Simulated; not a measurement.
# Al2F: results and run times by method

Al2F has 3 atoms, and is taken here as neutral and with spin multiplicity 6, which need not be its ground state. A run at the CCSDT(Q)/cc-pVTZ level (98 basis functions) finished in 22 s, on one NVIDIA H100 GPU and 2 threads of an AMD EPYC 7R13 (Zen 3). Every run below took under a minute.

Neighbour distances: Al–Al 2.34 Å, Al–F 1.65 Å. Single points, run with an electronic-structure code.

| Method | Basis | Energy (hartree) | Correlation energy (hartree) | Wall time | Hardware | Notes |
| --- | --- | --- | --- | --- | --- | --- |
| PBE | cc-pVTZ (98 functions) | −584.14049 | – | 2.2 s | 1 × NVIDIA H100 + 2 threads, AMD EPYC 7R13 (Zen 3) | unrestricted |
| r²SCAN | cc-pVTZ (98 functions) | −584.42726 | – | 1.7 s | 1 × NVIDIA H100 + 2 threads, AMD EPYC 7R13 (Zen 3) | unrestricted |
| HF | cc-pVTZ (98 functions) | −583.14639 | – | 9.0 s | 1 thread, AMD EPYC 7R13 (Zen 3) | unrestricted |
| B3LYP | cc-pVTZ (98 functions) | −584.52584 | – | 0.99 s | 1 × NVIDIA H100 + 2 threads, AMD EPYC 7R13 (Zen 3) | unrestricted |
| HSE06 | cc-pVTZ (98 functions) | −584.16709 | – | 1.5 s | 1 × NVIDIA H100 + 2 threads, AMD EPYC 7R13 (Zen 3) | unrestricted |
| PBE0 | cc-pVTZ (98 functions) | −584.18286 | – | 1.1 s | 1 × NVIDIA H100 + 2 threads, AMD EPYC 7R13 (Zen 3) | unrestricted |
| B2PLYP | cc-pVTZ (98 functions) | −584.20486 | – | 1.3 s | 1 × NVIDIA H100 + 2 threads, AMD EPYC 7R13 (Zen 3) | 11 frozen orbitals; unrestricted |
| RPA@PBE | cc-pVTZ (98 functions) | −583.66138 | −0.55662 | 2.2 s | 1 × NVIDIA H100 + 2 threads, AMD EPYC 7R13 (Zen 3) | 11 frozen orbitals; unrestricted |
| SC-NEVPT2(13,9) | def2-SVP (50 functions) | −583.03596 | – | 49 s | 1 thread, Intel Xeon at 2.5 GHz | frozen core; restricted open-shell |
| CCSD(T) | cc-pVTZ (98 functions) | −583.48377 | −0.33737 | 6.5 s | 1 × NVIDIA H100 + 2 threads, AMD EPYC 7R13 (Zen 3) | 11 frozen orbitals; unrestricted |
| CCSD(T) | def2-QZVPP (197 functions) | −583.53346 | −0.36457 | 51 s | 4 threads, Arm Neoverse V2 | 11 frozen orbitals; unrestricted |
| CCSDT(Q) | cc-pVTZ (98 functions) | −583.48489 | −0.33849 | 22 s | 1 × NVIDIA H100 + 2 threads, AMD EPYC 7R13 (Zen 3) | 11 frozen orbitals; unrestricted |

No ratio to PBE/cc-pVTZ is drawn for the higher levels, because of different hardware or settings or searches for a lower state. CCSDT(Q)/cc-pVTZ lies 1.12 millihartree below CCSD(T)/cc-pVTZ.

The CCSDT(Q)/cc-pVTZ run was launched with `dft run in.yaml --threads 2 --pin off --events-out ev --progress --plain --max-ram 15360MiB --backend cuda --devices 0, --max-vram 18GiB`.

Each time is the wall time of a single run on a host shared with other jobs, which makes it rough. Other jobs may have used the GPU too. The times of the program are those of a development build of December 2026. Unless noted, its times include a search for a lower state from other starts. Results belong to these settings; their convergence is not shown here.
